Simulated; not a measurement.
# Timings for NaSi2H2F: r²SCAN, CCSD(T) and more

NaSi2H2F (SMILES F[SiH]1[Na-][SiH+]1) has 6 atoms, and is taken here as neutral and with spin multiplicity 1. A run at the CCSD(T)/def2-TZVP level (149 basis functions) took 2.1 min, on 1 thread of an AMD EPYC (Zen 3). Every run below took under five minutes.

Neighbour distances: Si–Si 2.20 Å, Na–Si 2.82 to 3.35 Å, Si–F 1.68 Å, Si–H 1.47 to 1.51 Å. Single points, run with an electronic-structure code. Each run used 1 thread of an AMD EPYC (Zen 3).

| Method | Basis | Energy (hartree) | Wall time | Notes |
| --- | --- | --- | --- | --- |
| r²SCAN-D4 | def2-SVP (75 functions) | −841.88533 | 5.1 s | no search from other starts |
| HF | STO-3G (34 functions) | −830.11315 | 0.99 s |  |

No cost ratio is given, since the runs differ in settings.

Another geometry was used too. Neighbour distances: Si–Si 2.22 Å, Na–Si 2.81 to 3.26 Å, Si–F 1.64 Å, Si–H 1.50 to 1.53 Å. Single point, run with an electronic-structure code. Settings: def2-TZVP (149 functions). CCSD(T) (12 frozen orbitals) took 2.1 min on 1 thread of an AMD EPYC (Zen 3). Result: energy −841.10323 hartree, correlation energy −0.71216 hartree.

The CCSD(T)/def2-TZVP run was launched with `dft run input.yaml --threads 1 --pin off --max-ram 2610MiB --events-out events.jsonl --progress --plain --runs-dir runs`.

Times are wall-clock times, each measured once on a shared host, where other jobs can slow it. The times of the program are those of a development build of December 2026. Unless noted, its times include a search for a lower state from other starts. The results hold for the settings shown, and need not be converged.
